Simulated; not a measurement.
# CuIn2 at 2 levels of theory: results, times and hardware

The system is a crystal of composition CuIn2. A relaxation of cell and atoms at the r²SCAN level (6 atoms, 10×10×10 k mesh) took 7.7 min, on 1 thread of an Arm Neoverse V2. Every run below took under ten minutes.

Starting cell: 6 atoms, space group I4/mcm, edges of 5.686 Å, angles of 101.6°, 101.6° and 126.7°, 21.95 Å³ per atom. Relaxations of cell and atoms, run with an electronic-structure code. Settings: a 10×10×10 k mesh; no spin polarisation.

| Method | Basis | Relaxed volume (Å³/atom) | Gap (eV) | Wall time | Hardware |
| --- | --- | --- | --- | --- | --- |
| PBE | PAW, 420 eV | 22.03 | none | 3.4 min | 1 thread, Intel Xeon Platinum 8259CL (Cascade Lake) |
| r²SCAN | PAW, 500 eV | 21.05 | none | 7.7 min | 1 thread, Arm Neoverse V2 |

No cost ratio is given, since the runs differ in hardware and settings.

The r²SCAN run was launched with `dft run input.yaml --threads 1 --pin off --max-ram 2560MiB --backend cpu --events-out ev --progress --plain --runs-dir out`.

Each time is the wall time of a single run on a host shared with other jobs, which makes it rough. The times of the program are those of a development build of December 2026. The results hold for the settings shown, and need not be converged.
